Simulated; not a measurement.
# The cost of calculations on C4H15GeN3

C4H15GeN3 has 23 atoms, and is taken here as neutral and with spin multiplicity 3, which need not be its ground state. A run at the PBE0-D4/def2-TZVP level (355 basis functions) finished in 2.4 min, on 4 threads of an Intel Xeon at 2.5 GHz. Every run below took under five minutes.

Neighbour distances include: Ge–N 1.84 to 1.86 Å, Ge–C 1.96 Å, C–N 1.45 Å, N–H 1.02 to 1.03 Å. Single points, run with an electronic-structure code. Settings: def2-TZVP (355 functions); unrestricted; no search from other starts. Each one ran with 4 threads of an Intel Xeon at 2.5 GHz.

| Method | Energy (hartree) | Wall time | Notes |
| --- | --- | --- | --- |
| PBE-D4 | −2401.96571 | 39 s | started from an earlier run |
| r²SCAN-D4 | −2402.48219 | 2.5 min | started from an earlier run |
| PBE0-D4 | −2402.03518 | 2.4 min |  |

No ratio to PBE-D4 is drawn for r²SCAN-D4 or PBE0-D4, because of different settings or a start from an earlier run.

The PBE0-D4 run was launched with `dft run in.yaml --threads 4 --pin off --events-out ev --progress --plain --max-ram 4787MiB`.

Times are wall-clock times, each measured once on a host shared with other jobs, which makes it rough. The program was a development build of December 2026, and later builds may differ in speed. The results hold for the settings shown, and need not be converged.
